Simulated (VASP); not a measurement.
# InTeO2 at 2 levels of theory: results, times and hardware

The system is a crystal of composition InTeO2. A run at the r²SCAN level (4 atoms, 10×10×14 k mesh) needed 12 min in VASP, with 1 MPI rank on an Intel Xeon.

Cell: 4 atoms, space group P4/mmm, edges of 4.664, 4.664 and 3.274 Å, angles of 90°, 17.80 Å³ per atom. Single points with forces and stress, run with VASP 6.6.1. Settings: a 10×10×14 k mesh; no spin polarisation.
- PBE (plane waves to 600 eV with PAW (In_d, O, Te); also fields on a grid): 4.2 min with 1 MPI rank on an AMD EPYC (Zen 5); no gap, pressure −0.2 GPa
- r²SCAN (plane waves to 660 eV with PAW (In_d, O, Te)): 12 min with 1 MPI rank on an Intel Xeon; no gap, pressure −3.6 GPa

No ratio is drawn from the two times, since the runs differ in hardware and settings. The time of r²SCAN includes a first step with PBE, which took 3.8 min.

Each step of the r²SCAN run was launched with `mpirun -np 1 vasp_std > vasp.out`.

Each time is the wall time of a single run on a shared host, where other jobs can slow it. Results belong to these settings; their convergence is not shown here.
